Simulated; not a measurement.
# The cost of calculations on C5H3ClN2

C5H3ClN2 (SMILES C#Cc1nc(Cl)c[nH]1) has 11 atoms, and is taken here as neutral and with spin multiplicity 1. A run at the CCSD(T)/def2-SVP level (131 basis functions) took 14 s, on 2 threads of an Intel Xeon 6975P-C (Granite Rapids). Every run below took under a minute.

Neighbour distances include: C–Cl 1.73 Å, C–N 1.33 to 1.37 Å, C–C 1.21 to 1.42 Å, N–H 1.01 Å. Single points, run with an electronic-structure code. Each one ran with 2 threads of an Intel Xeon 6975P-C (Granite Rapids).

| Method | Basis | Energy (hartree) | Correlation energy (hartree) | Wall time | Notes |
| --- | --- | --- | --- | --- | --- |
| MP2 | def2-TZVPP (301 functions) | −760.87954 | −1.35546 | 9.9 s | 12 frozen orbitals |
| CCSD(T) | def2-SVP (131 functions) | −760.20105 | −1.17345 | 14 s | 12 frozen orbitals |

No ratio is drawn from the two times, since the runs differ in settings.

Another geometry was used too. Neighbour distances include: C–Cl 1.70 Å, C–N 1.32 to 1.36 Å, C–C 1.20 to 1.40 Å, N–H 1.01 Å. Single point, run with an electronic-structure code. Settings: def2-SVP (131 functions); no search from other starts. r²SCAN-D4 took 1.6 s on 2 threads of an Intel Xeon 6975P-C (Granite Rapids). Result: energy −761.39981 hartree, HOMO–LUMO gap 4.17 eV.

The CCSD(T)/def2-SVP run was launched with `dft run input.yaml --threads 2 --pin off --max-ram 5220MiB --events-out events.jsonl --progress --plain --runs-dir runs`.

Times are wall-clock times, each measured once on a shared host, where other jobs can slow it. The times of the program are those of a development build of December 2026. Unless noted, its times include a search for a lower state from other starts. Results belong to these settings; their convergence is not shown here.
